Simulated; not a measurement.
# Y2Zn17: results and run times by method

The system is a crystal of composition Y2Zn17. A relaxation of cell and atoms at the r²SCAN level (19 atoms, 6×6×6 k mesh) took 5.4 min, on 4 threads of an Arm Neoverse V1. Every run below took under ten minutes.

Starting cell: 19 atoms, space group R-3m, edges of 6.788 Å, angles of 82.5°, 16.07 Å³ per atom. Relaxation of cell and atoms, run with an electronic-structure code. Settings: plane waves to 500 eV with PAW; a 6×6×6 k mesh; no spin polarisation. r²SCAN took 5.4 min on 4 threads of an Arm Neoverse V1. Result: relaxed volume 15.44 Å³/atom, no gap.

Starting cell: 19 atoms, space group R-3m, edges of 6.697 Å, angles of 82.9°, 15.48 Å³ per atom. Relaxation of cell and atoms, run with an electronic-structure code. Further output: fields on a grid. Settings: plane waves to 420 eV with PAW; a 6×6×6 k mesh; no spin polarisation. PBE took 2.4 min on 4 threads of an Intel Xeon Platinum 8375C (Ice Lake). Result: relaxed volume 16.07 Å³/atom, no gap.

The r²SCAN run was launched with `dft run input.yaml --threads 4 --pin off --max-ram 8192MiB --backend cpu --events-out ev --progress --plain --runs-dir out`.

Times are wall-clock times, each measured once on a host shared with other jobs, which makes it rough. The times of the program are those of a development build of December 2026. Results belong to these settings; their convergence is not shown here.
